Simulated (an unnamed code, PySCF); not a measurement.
# Timings for C4H5FO4: r²SCAN, CCSD(T) and more

C4H5FO4 (SMILES O=COCC(=O)OCF) has 14 atoms, and is taken here as neutral and with spin multiplicity 1. A run at the CCSD(T)/def2-SVP level (151 basis functions) finished in 70 s in the unnamed code, on 4 threads of an Arm Neoverse V1.

Neighbour distances: C–F 1.36 Å, C–O 1.20 to 1.42 Å, C–C 1.52 Å, C–H 1.10 to 1.11 Å. Single points, computed with the unnamed code. Each run used 4 threads of an Arm Neoverse V1.
- MP2 (def2-TZVPP, 349 functions; 9 frozen orbitals): 11 s; energy −555.32506 hartree, correlation energy −1.80708 hartree
- CCSD(T) (def2-SVP, 151 functions; 9 frozen orbitals): 70 s; energy −554.36575 hartree, correlation energy −1.51286 hartree

No ratio is drawn from the two times, since the runs differ in settings.

Another geometry was used too. Neighbour distances: C–F 1.35 Å, C–O 1.19 to 1.40 Å, C–C 1.51 Å, C–H 1.10 to 1.11 Å. TDDFT calculation with polarisability, run with PySCF 2.14.0 (with in-house routines). Settings: def2-SVPD (235 functions); density fitting; continuum solvent, acetonitrile; CAM-B3LYP (6 singlets). Result: lowest singlet excitation 6.05 eV, HOMO–LUMO gap 10.93 eV.

Another geometry was used too. Neighbour distances: C–F 1.36 Å, C–O 1.19 to 1.42 Å, C–C 1.52 Å, C–H 1.09 to 1.10 Å. Single point, run with the unnamed code. Settings: def2-SVP (151 functions); no search from other starts. r²SCAN-D4 took 2.3 s on 4 threads of an Arm Neoverse V1. Result: energy −555.48108 hartree.

The CCSD(T)/def2-SVP run was launched with `dft run input.yaml --threads 4 --pin off --max-ram 7830MiB --events-out events.jsonl --progress --plain --runs-dir runs`.

Each time is the wall time of a single run on a host shared with other jobs, which makes it rough. The unnamed code was a development build of December 2026, and later builds may differ in speed. Unless noted, its times include a search for a lower state from other starts. The results hold for the settings shown, and need not be converged.
